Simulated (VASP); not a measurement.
Zn2In2O5 at 2 levels of theory: results, times and hardware

The system is a crystal of composition Zn2In2O5. A run at the r²SCAN level (18 atoms, 7×7×1 k mesh) took 41 min in VASP, with 1 MPI rank on an Intel Xeon Platinum 8259CL (Cascade Lake).

Cell: 18 atoms, space group P6_3mc, edges of 3.481, 3.481 and 23.198 Å, angles of 90°, 90° and 120°, 13.52 Å³ per atom. Single points with forces, stress and field gradients, run with VASP 6.6.1. Settings: plane waves to 520 eV with PAW (In_d, O, Zn); a 7×7×1 k mesh; no spin polarisation. Each one ran with 1 MPI rank on an Intel Xeon Platinum 8259CL (Cascade Lake).

Method  Gap (eV)  Pressure (GPa)  Largest force (eV/Å)  Wall time
PBE     0.58      −0.5            0.130                 14 min
r²SCAN  0.99      −5.9            0.176                 41 min

No cost ratio is given, since the runs differ in settings. The gap is 0.41 eV wider with r²SCAN than with PBE. The time of r²SCAN includes a first step with PBE, which took 8.7 min.

Each step of the r²SCAN run was launched with:
    mpirun -np 1 vasp_std > vasp.out

Each time is the wall time of a single run on a shared host, where other jobs can slow it. Gaps are read on the k mesh, which can miss the band edges. The results hold for the settings shown, and need not be converged.
